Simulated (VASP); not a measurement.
# Ca2Au2Bi at 2 levels of theory: results, times and hardware

The system is a crystal of composition Ca2Au2Bi. A run at the PBE0 level (10 atoms, 1×1×3 k mesh) finished in 4.5 min in VASP, with 1 MPI rank on an Intel Xeon Platinum 8488C (Sapphire Rapids).

Cell: 10 atoms, space group P4/mbm, edges of 8.053, 8.053 and 3.833 Å, angles of 90°, 24.85 Å³ per atom. Single points with forces and stress, computed with VASP 6.6.1. Settings: no spin polarisation.
- PBE (plane waves to 500 eV with PAW (Au, Bi_d, Ca_sv); 3×3×5 shifted mesh): 2.4 min with 1 MPI rank on an Intel Xeon; no gap, pressure 2.3 GPa, largest force 0.059 eV/Å
- PBE0 (plane waves to 400 eV with PAW (Au, Bi_d, Ca_sv); 1×1×3 mesh; PRECFOCK = Fast; also fields on a grid): 4.5 min with 1 MPI rank on an Intel Xeon Platinum 8488C (Sapphire Rapids); no gap, pressure −0.1 GPa, largest force 0.121 eV/Å

No ratio is drawn from the two times, since the runs differ in hardware and settings. The time of PBE0 includes a first step with PBE, which took 28 s.

Each step of the PBE0 run was launched with `mpirun -np 1 vasp_std > vasp.out`.

Times are wall-clock times, each measured once on a shared host, where other jobs can slow it. The 1×1×3 mesh is coarse, and a denser one would cost more. Results belong to these settings; their convergence is not shown here.
